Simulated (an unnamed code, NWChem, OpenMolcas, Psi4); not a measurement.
# How long does CCSD(T) take for InSiH3OCl?

InSiH3OCl has 7 atoms, and is taken here with a charge of +1 and with spin multiplicity 1. A run at the CCSD(T)/def2-SVP level (91 basis functions) needed 31 s in the unnamed code, on 1 thread of an Arm Neoverse V2.

Neighbour distances: In–Cl 2.35 Å, In–O 1.99 Å, Si–O 1.63 Å, Si–H 1.49 Å. Single points, run with the unnamed code. Settings: def2-SVP (91 functions); core potential. Each one ran with 1 thread of an Arm Neoverse V2.

| Method | Energy (hartree) | Correlation energy (hartree) | HOMO–LUMO gap (eV) | Wall time | Notes |
| --- | --- | --- | --- | --- | --- |
| PBE | −1015.88807 | – | 0.57 | 8.1 s |  |
| SVWN5 | −1012.79179 | – | 0.47 | 5.7 s |  |
| r²SCAN | −1016.28199 | – | 0.78 | 19 s |  |
| HF | −1013.72345 | – | 7.98 | 3.3 s |  |
| HSE06 | −1015.92509 | – | 1.53 | 9.3 s |  |
| PBE0 | −1015.94297 | – | 2.27 | 10 s |  |
| ωB97M-V | −1016.17406 | – | 6.13 | 97 s |  |
| B2PLYP | −1015.69347 | – | – | 17 s | 15 frozen orbitals |
| MP2 | −1014.21437 | −0.49092 | – | 4.2 s | 15 frozen orbitals |
| RPA@PBE | −1014.49148 | −0.84255 | – | 15 s | 15 frozen orbitals |
| CCSD(T) | −1014.26750 | −0.54404 | – | 31 s | 15 frozen orbitals |

With matching settings and hardware, B2PLYP took about 2.0 times as long as PBE, MP2 about 0.52 times and RPA@PBE about 1.8 times. A ratio under one can come from fewer iterations or a quieter host. No ratio to PBE is drawn for CCSD(T), since the runs differ in settings. MP2 gives 90 % of the correlation energy of CCSD(T).

The geometry is the same as above. Single points, computed with Psi4 1.11. Settings: def2-SVP (91 functions); core potential.

| Method | Energy (hartree) | Correlation energy (hartree) | HOMO–LUMO gap (eV) | Hardware | Notes |
| --- | --- | --- | --- | --- | --- |
| PBE | −1015.88807 | – | 0.57 | 1 thread, Intel Xeon 6975P-C (Granite Rapids) |  |
| TPSS | −1016.29536 | – | 0.78 | 1 thread, Intel Xeon 6975P-C (Granite Rapids) |  |
| HF | −1013.72345 | – | 7.98 | 1 thread, Intel Xeon 6975P-C (Granite Rapids) |  |
| ωB97M-V | −1016.17408 | – | 6.13 | 1 thread, Intel Xeon 6975P-C (Granite Rapids) |  |
| DSD-PBEP86 | −1015.07475 | – | – | 1 thread, AMD EPYC 7R43 (Zen 3) | 15 frozen orbitals; density fitting for correlation |
| MP2 | −1014.21437 | −0.49092 | – | 1 thread, Intel Xeon 6975P-C (Granite Rapids) | 15 frozen orbitals |
| MP3 | −1014.23533 | −0.51188 | – | 1 thread, AMD EPYC 7R43 (Zen 3) | 15 frozen orbitals |
| CCSD | −1014.25064 | −0.52719 | – | 1 thread, AMD EPYC 7R43 (Zen 3) | 15 frozen orbitals |

MP2 gives 93 % of the correlation energy of CCSD.

The geometry is the same as above. Single points, computed with OpenMolcas 26.06. Settings: def2-SVP (91 functions); core potential. Each run used 1 thread of an Intel Xeon Platinum 8259CL (Cascade Lake).

| Method | Energy (hartree) | Correlation energy (hartree) | HOMO–LUMO gap (eV) | Notes |
| --- | --- | --- | --- | --- |
| PBE | −1015.88807 | – | 0.57 |  |
| r²SCAN | −1016.28189 | – | 0.78 |  |
| HF | −1013.72345 | – | 7.98 |  |
| B3LYP | −1016.40517 | – | 1.90 |  |
| B2PLYP | −1015.69347 | – | – | 15 frozen orbitals |
| MP2 | −1014.21437 | −0.49092 | – | 15 frozen orbitals |
| CCSD(T) | −1014.26750 | −0.54404 | – | 15 frozen orbitals |

MP2 gives 90 % of the correlation energy of CCSD(T).

The geometry is the same as above. Single points, computed with NWChem 7.3.0. Settings: def2-SVP (91 functions); core potential. Each run used 1 thread of an Intel Xeon at 2.3 GHz.

| Method | Energy (hartree) | Correlation energy (hartree) | HOMO–LUMO gap (eV) | Notes |
| --- | --- | --- | --- | --- |
| SVWN5 | −1012.79179 | – | 0.47 |  |
| HF | −1013.72345 | – | 7.98 |  |
| PBE0 | −1015.94297 | – | – |  |
| MP2 | −1014.21437 | −0.49092 | – | 15 frozen orbitals |
| CCSD(T) | −1014.26750 | −0.54404 | – | 15 frozen orbitals |

MP2 gives 90 % of the correlation energy of CCSD(T).

The CCSD(T) (unnamed code) run was launched with `dft run molecule.yaml --threads 1 --pin off --max-ram 3480MiB --events-out events.jsonl --progress --plain --runs-dir runs`.

Each time is the wall time of a single run on a shared host, where other jobs can slow it. The times of the unnamed code are those of a development build of December 2026. Unless noted, its times include a search for a lower state from other starts. The results hold for the settings shown, and need not be converged.
